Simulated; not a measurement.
# SiSeS2O at 9 levels of theory: results, times and hardware

SiSeS2O (SMILES O=S=S.[Si][Se]) has 5 atoms, and is taken here as neutral and with spin multiplicity 1. A run at the RPA@PBE/aug-pcseg-1 level (140 basis functions) took 20 s, on 1 thread of an Intel Xeon at 2.5 GHz (Skylake/Cascade Lake). Every run below took under a minute.

Neighbour distances: Si–Se 2.12 Å, S–S 1.91 Å, S–O 1.45 Å. No bond of normal length joins S2O and SiSe, which come within 3.44 Å. Single points, run with an electronic-structure code. Settings: aug-pcseg-1 (140 functions). Each one ran with 1 thread of an Intel Xeon at 2.5 GHz (Skylake/Cascade Lake).

| Method | Energy (hartree) | Correlation energy (hartree) | Wall time | Notes |
| --- | --- | --- | --- | --- |
| PBE-D4 | −3561.42254 | – | 9.3 s |  |
| B97M-V | −3561.51162 | – | 28 s |  |
| r²SCAN-D3(BJ)-ATM | −3562.16708 | – | 15 s |  |
| HF | −3558.23155 | – | 11 s |  |
| B3LYP-D4 | −3562.40504 | – | 15 s |  |
| ωB97X | −3562.27846 | – | 35 s |  |
| ωB97X-V | −3561.85737 | – | 45 s |  |
| MP2 | −3558.92198 | −0.69043 | 14 s | 25 frozen orbitals |
| RPA@PBE | −3559.24456 | −1.07271 | 20 s | 25 frozen orbitals |

At the same numerical settings on the same kind of machine, B3LYP-D4 took about 1.6 times as long as PBE-D4, MP2 about 1.5 times and RPA@PBE about 2.2 times.

The RPA@PBE run was launched with `dft run in.yaml --threads 1 --pin off --max-ram 2610MiB --events-out events.jsonl --progress --plain --runs-dir runs`.

Times are wall-clock times, each measured once on a host shared with other jobs, which makes it rough. The times of the program are those of a development build of December 2026. Unless noted, its times include a search for a lower state from other starts. Results belong to these settings; their convergence is not shown here.
